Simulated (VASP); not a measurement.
# LaSi31 at 3 levels of theory: results, times and hardware

The system is a supercell of composition LaSi31 with a charge of +1 per cell. A run at the HSE06 level (32 atoms, 1×1×1 shifted k mesh) took 5.3 min in VASP, with 1 MPI rank on an Intel Xeon (Emerald Rapids).

Cell: 32 atoms, edges of 9.474 Å, angles of 109.5°, 20.46 Å³ per atom. Single points with forces and stress, run with VASP 6.6.1. Settings: a 1×1×1 shifted k mesh; no spin polarisation; symmetry off. Hardware for each run: 1 MPI rank on an Intel Xeon (Emerald Rapids).
- PBE (plane waves to 400 eV with PAW (La, Si); also fields on a grid): 91 s; largest force 0.027 eV/Å
- r²SCAN (plane waves to 440 eV with PAW (La, Si)): 8.2 min; largest force 0.255 eV/Å
- HSE06 (plane waves to 400 eV with PAW (La, Si); PRECFOCK = Fast): 5.3 min; largest force 0.178 eV/Å

No ratio to PBE is drawn for r²SCAN or HSE06, since the runs differ in settings. The times of r²SCAN and HSE06 include a first step with PBE, which took 2.0 min and 85 s.

Each step of the HSE06 run was launched with `mpirun -np 1 vasp_std > vasp.out`.

Times are wall-clock times, each measured once on a shared host, where other jobs can slow it. The 1×1×1 mesh is coarse, and a denser one would cost more. Results belong to these settings; their convergence is not shown here.
